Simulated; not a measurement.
C4H9Cl2In at 8 levels of theory: results, times and hardware

C4H9Cl2In has 16 atoms, and is taken here as neutral and with spin multiplicity 1. A run at the RPA@PBE/def2-TZVP level (302 basis functions) finished in 16 s, on 4 threads of an Arm Neoverse V1, building on an earlier run.

Neighbour distances: In–Cl 2.38 Å, In–C 2.23 Å, C–C 1.53 Å, C–H 1.11 to 1.12 Å. Single points, computed with an electronic-structure code. Settings: def2-TZVP (302 functions); no search from other starts; core potential; started from an earlier run. Hardware for each run: 4 threads of an Arm Neoverse V1.

Method     Energy (hartree)  Correlation energy (hartree)  HOMO–LUMO gap (eV)  Dipole (D)  Wall time  Notes
PBE-D4     −1267.98684       –                             3.74                4.81        6.5 s      also forces
r²SCAN-D4  −1268.48889       –                             4.14                –           10 s
HF         −1265.10947       –                             11.05               –           6.5 s
B3LYP-D4   −1268.69989       –                             5.17                –           8.5 s
PBE0-D4    −1268.08602       –                             5.63                –           9.0 s
B2PLYP     −1267.93515       –                             –                   –           15 s       18 frozen orbitals
MP2        −1266.44574       −1.33626                      –                   –           9.5 s      18 frozen orbitals
RPA@PBE    −1267.16843       −2.14584                      –                   –           16 s       18 frozen orbitals

No ratio to PBE-D4 is drawn for the higher levels, since the runs differ in settings.

The RPA@PBE run was launched with:
    dft run in.yaml --threads 4 --pin off --events-out ev --progress --plain --max-ram 4787MiB

Each time is the wall time of a single run on a host shared with other jobs, which makes it rough. The program was a development build of December 2026, and later builds may differ in speed. The results hold for the settings shown, and need not be converged.
